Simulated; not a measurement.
# What PBE and CCSD(T) cost for C2H6BrFSi

C2H6BrFSi (SMILES C[SiH2]C(F)Br) has 11 atoms, and is taken here as neutral and with spin multiplicity 1. A run at the CCSD(T)/def2-TZVPP level (267 basis functions) took 3.2 s, on one NVIDIA H100 GPU and 2 threads of an AMD EPYC 7R13 (Zen 3). Every run below took under a minute.

Neighbour distances include: C–Br 1.96 Å, Si–C 1.86 to 1.91 Å, C–F 1.37 Å, Si–H 1.48 to 1.49 Å. Single points, computed with an electronic-structure code.

| Method | Basis | Energy (hartree) | Correlation energy (hartree) | HOMO–LUMO gap (eV) | Dipole (D) | Wall time | Hardware | Notes |
| --- | --- | --- | --- | --- | --- | --- | --- | --- |
| PBE-D4 | def2-TZVPP (267 functions) | −3042.66409 | – | 5.19 | 1.48 | 4.3 s | 2 threads, AMD EPYC 7R13 (Zen 3) | also forces |
| r²SCAN-D4 | def2-TZVPP (267 functions) | −3043.27017 | – | 5.73 | 1.61 | 8.5 s | 2 threads, AMD EPYC 7R13 (Zen 3) | also forces |
| B3LYP-D4 | def2-TZVPP (267 functions) | −3043.46924 | – | 6.99 | 1.62 | 9.6 s | 2 threads, AMD EPYC 7R13 (Zen 3) | also forces |
| PBE0-D4 | def2-TZVPP (267 functions) | −3042.79333 | – | 7.48 | – | 6.5 s | 2 threads, AMD EPYC 7R13 (Zen 3) |  |
| ωB97M-V | def2-TZVPP (267 functions) | −3043.16255 | – | 11.66 | 1.62 | 21 s | 2 threads, AMD EPYC 7R13 (Zen 3) | also forces |
| B2PLYP | def2-TZVPP (267 functions) | −3042.76480 | – | – | – | 12 s | 2 threads, AMD EPYC 7R13 (Zen 3) | 17 frozen orbitals |
| MP2 | def2-QZVPP (510 functions) | −3041.53755 | −1.37211 | – | – | 4.1 s | 1 × NVIDIA H100 + 2 threads, AMD EPYC 7R13 (Zen 3) | 17 frozen orbitals |
| CCSD(T) | def2-TZVPP (267 functions) | −3041.17738 | −1.07825 | – | – | 3.2 s | 1 × NVIDIA H100 + 2 threads, AMD EPYC 7R13 (Zen 3) | 17 frozen orbitals |

With matching settings and hardware, r²SCAN-D4/def2-TZVPP took about 2.0 times as long as PBE-D4/def2-TZVPP, and B3LYP-D4/def2-TZVPP about 2.2 times. No ratio to PBE-D4/def2-TZVPP is drawn for the other higher levels, because of different hardware or settings or possibly different loads on the hosts.

Neighbour distances at the start include: C–Br 1.99 Å, Si–C 1.88 to 1.93 Å, C–F 1.37 Å, Si–H 1.50 to 1.51 Å. Geometry optimisation, computed with an electronic-structure code. Settings: def2-TZVP (214 functions). PBE0-D4 took 14 s on one NVIDIA H100 GPU and 2 threads of an AMD EPYC 7R13 (Zen 3). Result: energy −3042.79150 hartree, dipole 1.62 D.

The CCSD(T)/def2-TZVPP run was launched with `dft run in.yaml --threads 2 --pin off --events-out ev --progress --plain --max-ram 22528MiB --backend cuda --devices 0, --max-vram 18GiB`.

Each time is the wall time of a single run on a host shared with other jobs, which makes it rough. Other jobs may have used the GPU too. The program was a development build of December 2026, and later builds may differ in speed. Unless noted, its times include a search for a lower state from other starts. The results hold for the settings shown, and need not be converged.
